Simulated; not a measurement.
# C2H7AlGe at 8 levels of theory: results, times and hardware

C2H7AlGe (SMILES C=[C]([AlH2])[GeH3]) has 11 atoms, and is taken here as neutral and with spin multiplicity 1. A run at the CCSD(T)/def2-TZVPP level (250 basis functions) needed 2.5 min, on 4 threads of an Arm Neoverse V2. Every run below took under five minutes.

Neighbour distances include: Ge–C 1.94 Å, Al–C 1.94 Å, C–C 1.34 Å, Ge–H 1.54 Å. Single points, computed with an electronic-structure code. Each one ran with 4 threads of an Arm Neoverse V2.

| Method | Basis | Energy (hartree) | Correlation energy (hartree) | HOMO–LUMO gap (eV) | Dipole (D) | Wall time | Notes |
| --- | --- | --- | --- | --- | --- | --- | --- |
| PBE-D4 | def2-TZVPP (250 functions) | −2399.27138 | – | 3.82 | 0.79 | 2.6 s | also forces |
| r²SCAN-D4 | def2-TZVPP (250 functions) | −2399.75077 | – | 4.28 | 0.81 | 5.5 s | also forces |
| B3LYP-D4 | def2-TZVPP (250 functions) | −2399.93273 | – | 5.44 | 0.78 | 5.5 s | also forces |
| PBE0-D4 | def2-TZVPP (250 functions) | −2399.36373 | – | 5.83 | – | 3.4 s |  |
| ωB97X-V | def2-TZVPP (250 functions) | −2399.58659 | – | 10.08 | – | 8.5 s |  |
| B2PLYP | def2-TZVPP (250 functions) | −2399.27550 | – | – | – | 6.0 s | 16 frozen orbitals |
| MP2 | def2-QZVPP (483 functions) | −2398.09945 | −0.95853 | – | – | 27 s | 16 frozen orbitals |
| CCSD(T) | def2-TZVPP (250 functions) | −2397.82872 | −0.74048 | – | – | 2.5 min | 16 frozen orbitals |

With matching settings and hardware, r²SCAN-D4/def2-TZVPP took about 2.2 times as long as PBE-D4/def2-TZVPP, and B3LYP-D4/def2-TZVPP about 2.2 times. No ratio to PBE-D4/def2-TZVPP is drawn for the other higher levels, since the runs differ in settings.

The CCSD(T)/def2-TZVPP run was launched with `dft run in.yaml --threads 4 --pin off --events-out ev --progress --plain --max-ram 10444MiB`.

Each time is the wall time of a single run on a shared host, where other jobs can slow it. The program was a development build of December 2026, and later builds may differ in speed. Unless noted, its times include a search for a lower state from other starts. The results hold for the settings shown, and need not be converged.
